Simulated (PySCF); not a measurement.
# How long does B3LYP take for C8H10O2?

C8H10O2 (SMILES COC(=O)C1=CCC=CC1) has 20 atoms, and is taken here as neutral and with spin multiplicity 1. A run at the B3LYP/def2-SVP level (190 basis functions) finished in 16 s in PySCF, on 1 thread of an Arm Neoverse V1. Every run below took under a minute.

Neighbour distances: C–O 1.21 to 1.42 Å, C–C 1.32 to 1.50 Å, C–H 1.08 to 1.10 Å. Single point, computed with PySCF 2.14.0 (with in-house routines). Settings: def2-SVP (190 functions); density fitting; continuum solvent, dichloromethane. B3LYP took 16 s on 1 thread of an Arm Neoverse V1. Result: energy −460.97065 hartree, HOMO–LUMO gap 5.50 eV, dipole 1.92 D.

The geometry is the same as above. NMR calculation, run with PySCF 2.14.0 (with in-house routines). Settings: pcSseg-1 (220 functions); density fitting; continuum solvent, dichloromethane. KT3 took 32 s on 1 thread of an Arm Neoverse V1. Result: mean C shielding 87.3 ppm, mean H shielding 27.34 ppm, HOMO–LUMO gap 3.90 eV.

Each time is the wall time of a single run on a host shared with other jobs, which makes it rough. The results hold for the settings shown, and need not be converged.
